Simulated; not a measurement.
# Timings for CH6AlFGe: HF and r²SCAN

CH6AlFGe has 10 atoms, and is taken here as neutral and with spin multiplicity 1. A run at the r²SCAN-D4/def2-SVP level (108 basis functions) finished in 1.8 s, on 2 threads of an Arm Neoverse V2. Every run below took under ten seconds.

Neighbour distances: Ge–F 1.80 Å, Ge–C 2.06 Å, Al–H 1.56 to 1.57 Å, C–H 1.09 Å. No bond of normal length joins CH3FGe and AlH3, which come within 2.32 Å. Single points, computed with an electronic-structure code. Each one ran with 2 threads of an Arm Neoverse V2.

| Method | Basis | Energy (hartree) | Wall time | Notes |
| --- | --- | --- | --- | --- |
| r²SCAN-D4 | def2-SVP (108 functions) | −2460.41803 | 1.8 s | no search from other starts |
| HF | STO-3G (43 functions) | −2429.62497 | 0.18 s |  |

No ratio is drawn from the two times, since the runs differ in settings.

The r²SCAN-D4/def2-SVP run was launched with `dft run input.yaml --threads 2 --pin off --max-ram 4350MiB --events-out events.jsonl --progress --plain --runs-dir runs`.

Each time is the wall time of a single run on a shared host, where other jobs can slow it. The times of the program are those of a development build of December 2026. Unless noted, its times include a search for a lower state from other starts. Results belong to these settings; their convergence is not shown here.
